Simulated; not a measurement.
# The cost of calculations on ScGa15As16

The system is a supercell of composition ScGa15As16 with a charge of +1 per cell. A run at the HSE06 level (32 atoms, 1×1×1 shifted k mesh) took 7.8 min, on 8 threads of an Arm Neoverse V1, building on an earlier run.

Cell: 32 atoms, edges of 9.812 Å, angles of 109.5°, 22.72 Å³ per atom. Single points with forces, computed with an electronic-structure code. Settings: a 1×1×1 shifted k mesh; spin-polarised; total moment held. Each one ran with 8 threads of an Arm Neoverse V1.
- LDA (plane waves to 420 eV with PAW (an earlier set)): 26 s; gap 0.05 eV, largest force 0.057 eV/Å, net moment 1.00 μB
- PBE (plane waves to 550 eV with PAW (an earlier set)): 34 s; gap 0.05 eV, largest force 0.013 eV/Å, net moment 1.00 μB
- r²SCAN (plane waves to 500 eV with PAW (an earlier set)): 57 s; gap 0.08 eV, largest force 0.144 eV/Å, net moment 1.00 μB
- HSE06 (plane waves to 420 eV with PAW (an earlier set); started from an earlier run; also populations, field gradients and analysis of states): 7.8 min; largest force 0.135 eV/Å

No ratio to PBE is drawn for r²SCAN or HSE06, since the runs differ in settings. At one k point in this cell, the results of HSE06 may be off.

The HSE06 run was launched with `dft run input.yaml --threads 8 --pin off --max-ram 19783MiB --backend cpu --events-out ev --progress --plain --runs-dir out`.

Times are wall-clock times, each measured once on a host shared with other jobs, which makes it rough. The program was a development build of December 2026, and later builds may differ in speed. With spin, its times can include a search for a lower state. Gaps lie between the cell's highest filled and lowest empty level on the k mesh. The 1×1×1 mesh is coarse, and a denser one would cost more. Results belong to these settings; their convergence is not shown here.
